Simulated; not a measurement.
# The cost of calculations on CH2BSi

CH2BSi has 5 atoms, and is taken here as neutral and with spin multiplicity 2. A run at the CCSD(T)/def2-TZVPP level (132 basis functions) needed 19 s, on 2 threads of an Arm Neoverse V2. Every run below took under a minute.

Neighbour distances include: Si–C 1.71 Å, B–Si 2.33 Å, B–C 1.37 Å, Si–H 1.52 Å. Single points, run with an electronic-structure code. Settings: def2-TZVPP (132 functions); unrestricted. Each one ran with 2 threads of an Arm Neoverse V2.

| Method | Energy (hartree) | Correlation energy (hartree) | Wall time | Notes |
| --- | --- | --- | --- | --- |
| PBE-D4 | −353.28551 | – | 1.4 s |  |
| r²SCAN-D4 | −353.45645 | – | 3.8 s |  |
| B3LYP-D4 | −353.55468 | – | 1.8 s |  |
| PBE0-D4 | −353.31500 | – | 1.8 s |  |
| ωB97M-V | −353.47071 | – | 6.5 s |  |
| CCSD(T) | −352.91460 | −0.38918 | 19 s | 7 frozen orbitals |

No ratio to PBE-D4 is drawn for the higher levels, because of different settings or searches for a lower state.

The CCSD(T) run was launched with `dft run in.yaml --threads 2 --pin off --events-out ev --progress --plain --max-ram 4352MiB`.

Times are wall-clock times, each measured once on a shared host, where other jobs can slow it. The program was a development build of December 2026, and later builds may differ in speed. Unless noted, its times include a search for a lower state from other starts. The results hold for the settings shown, and need not be converged.
